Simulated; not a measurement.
# What PBE and B3LYP cost for C3H5O2

C3H5O2 (SMILES C=C=O.C[O-]) has 10 atoms, and is taken here with a charge of −1 and with spin multiplicity 1. A run at the B3LYP-D4/def2-TZVP level (185 basis functions) took 8.4 s, on 1 thread of an Intel Xeon at 2.5 GHz (Skylake/Cascade Lake).

Neighbour distances: C–O 1.19 to 1.30 Å, C–C 1.28 Å, C–H 1.07 to 1.17 Å. No bond of normal length joins CH3O and C2H2O, which come within 1.55 Å. Single points, run with an electronic-structure code. Settings: def2-TZVP (185 functions). Each one ran with 1 thread of an Intel Xeon at 2.5 GHz (Skylake/Cascade Lake).

| Method | Energy (hartree) | Wall time |
| --- | --- | --- |
| PBE-D3(BJ)-ATM | −267.52383 | 12 s |
| SVWN5 | −265.66912 | 7.2 s |
| B3LYP-D4 | −267.83737 | 8.4 s |
| HSE06-D4 | −267.49891 | 9.6 s |
| r²SCANh-D4 | −267.65610 | 14 s |

No ratio to PBE-D3(BJ)-ATM is drawn for B3LYP-D4, HSE06-D4 or r²SCANh-D4, because of searches for a lower state.

The B3LYP-D4 run was launched with `dft run job.yaml --threads 1 --pin off --max-ram 2610MiB --events-out events.jsonl --progress --plain --runs-dir runs`.

Times are wall-clock times, each measured once on a shared host, where other jobs can slow it. The times of the program are those of a development build of December 2026. Unless noted, its times include a search for a lower state from other starts. The results hold for the settings shown, and need not be converged.
